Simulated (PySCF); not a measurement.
How long does B3LYP take for C5H13BO2?

C5H13BO2 (SMILES CCCCCB(O)O) has 21 atoms, and is taken here as neutral and with spin multiplicity 1. A TDDFT calculation at the B3LYP/def2-SVPD level (270 basis functions) finished in 81 s in PySCF, on 1 thread of an Intel Xeon Platinum 8488C (Sapphire Rapids).

Neighbour distances include: B–O 1.37 Å, C–C 1.52 to 1.53 Å, B–C 1.57 Å, O–H 0.96 Å. TDDFT calculation with polarisability, run with PySCF 2.14.0 (with in-house routines). Settings: def2-SVPD (270 functions); density fitting; continuum solvent, chloroform. B3LYP (6 singlets) took 81 s on 1 thread of an Intel Xeon Platinum 8488C (Sapphire Rapids). Result: lowest singlet excitation 7.33 eV, HOMO–LUMO gap 8.07 eV.

The geometry is the same as above. NMR calculation with field gradients, run with PySCF 2.14.0 (with in-house routines). Settings: pcSseg-1 (201 functions); density fitting; continuum solvent, chloroform. PBE0 took 41 s on 1 thread of an Intel Xeon Platinum 8488C (Sapphire Rapids). Result: mean C shielding 159.7 ppm, mean H shielding 29.81 ppm, HOMO–LUMO gap 9.63 eV.

Times are wall-clock times, each measured once on a shared host, where other jobs can slow it. Results belong to these settings; their convergence is not shown here.
